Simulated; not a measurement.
# The cost of calculations on C2H3NSi

C2H3NSi has 7 atoms, and is taken here as neutral and with spin multiplicity 1. A run at the CCSD(T)/def2-TZVPP level (177 basis functions) finished in 42 s, on 2 threads of an Intel Xeon Platinum 8175M (Skylake).

Neighbour distances: Si–N 1.93 Å, Si–C 1.74 Å, C–N 1.15 Å, C–H 1.07 to 1.09 Å. Single points, run with an electronic-structure code. Settings: def2-TZVPP (177 functions). Each run used 2 threads of an Intel Xeon Platinum 8175M (Skylake).
- PBE-D4: 2.7 s; energy −421.90810 hartree
- r²SCAN-D4: 4.3 s; energy −422.10732 hartree
- B3LYP-D4: 3.9 s; energy −422.24721 hartree
- PBE0-D4: 3.4 s; energy −421.92950 hartree, HOMO–LUMO gap 4.10 eV
- ωB97M-V: 9.5 s; energy −422.14301 hartree
- CCSD(T) (8 frozen orbitals): 42 s; energy −421.49008 hartree, correlation energy −0.67933 hartree

On like hardware and at like settings, r²SCAN-D4 took about 1.6 times as long as PBE-D4, ωB97M-V about 3.6 times and CCSD(T) about 16 times.

The CCSD(T) run was launched with `dft run in.yaml --threads 2 --pin off --events-out ev --progress --plain --max-ram 4352MiB`.

Each time is the wall time of a single run on a shared host, where other jobs can slow it. The times of the program are those of a development build of December 2026. Unless noted, its times include a search for a lower state from other starts. The results hold for the settings shown, and need not be converged.
